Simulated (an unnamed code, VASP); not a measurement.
# CaCdF4 at 5 levels of theory: results, times and hardware

The system is a crystal of composition CaCdF4. A run at the HSE06 level (6 atoms, 4×4×4 k mesh) needed 29 s in the unnamed code, on one NVIDIA H100 GPU and 2 threads of an AMD EPYC 7R13 (Zen 3).

Cell: 6 atoms, space group P4/mmm, edges of 3.829, 3.829 and 5.415 Å, angles of 90°, 13.23 Å³ per atom. Single points with forces, stress and bands on a path, run with the unnamed code. Settings: no spin polarisation.
- PBE (plane waves to 420 eV with PAW; 6×6×6 mesh): 3.6 s on 2 threads of an AMD EPYC 7R13 (Zen 3); gap 4.29 eV, pressure 4.4 GPa, largest force 0.089 eV/Å
- r²SCAN (plane waves to 500 eV with PAW; 6×6×6 mesh): 6.6 s on 2 threads of an AMD EPYC 7R13 (Zen 3); gap 4.98 eV, pressure 0.0 GPa, largest force 0.000 eV/Å
- HSE06 (plane waves to 420 eV with PAW; 4×4×4 mesh; also fields on a grid): 29 s on one NVIDIA H100 GPU and 2 threads of an AMD EPYC 7R13 (Zen 3); gap 6.38 eV, pressure 1.6 GPa, largest force 0.011 eV/Å
- PBE0 (plane waves to 420 eV with PAW; 4×4×4 mesh): 26 s on one NVIDIA H100 GPU and 2 threads of an AMD EPYC 7R13 (Zen 3); gap 7.14 eV, pressure 1.4 GPa, largest force 0.008 eV/Å

No ratio to PBE is drawn for r²SCAN, HSE06 or PBE0, since the runs differ in hardware or settings.

Starting cell: 6 atoms, space group P4/mmm, edges of 3.888, 3.888 and 5.497 Å, angles of 90°, 13.85 Å³ per atom. Relaxations of cell and atoms, computed with VASP 6.6.1. Settings: a 6×6×4 k mesh; no spin polarisation. Hardware for each run: 1 MPI rank on an Intel Xeon.
- PBEsol (plane waves to 600 eV with PAW (Ca_sv, Cd, F)): relaxed volume 13.20 Å³/atom, gap 4.10 eV
- r²SCAN (plane waves to 660 eV with PAW (Ca_sv, Cd, F)): relaxed volume 13.30 Å³/atom, gap 4.92 eV

Each step of the r²SCAN (VASP) run was launched with `mpirun -np 1 vasp_std > vasp.out`.

Times are wall-clock times, each measured once on a shared host, where other jobs can slow it. Other jobs may have used the GPU too. The unnamed code was a development build of December 2026, and later builds may differ in speed. Gaps are read on the k mesh, which can miss the band edges. The results hold for the settings shown, and need not be converged.
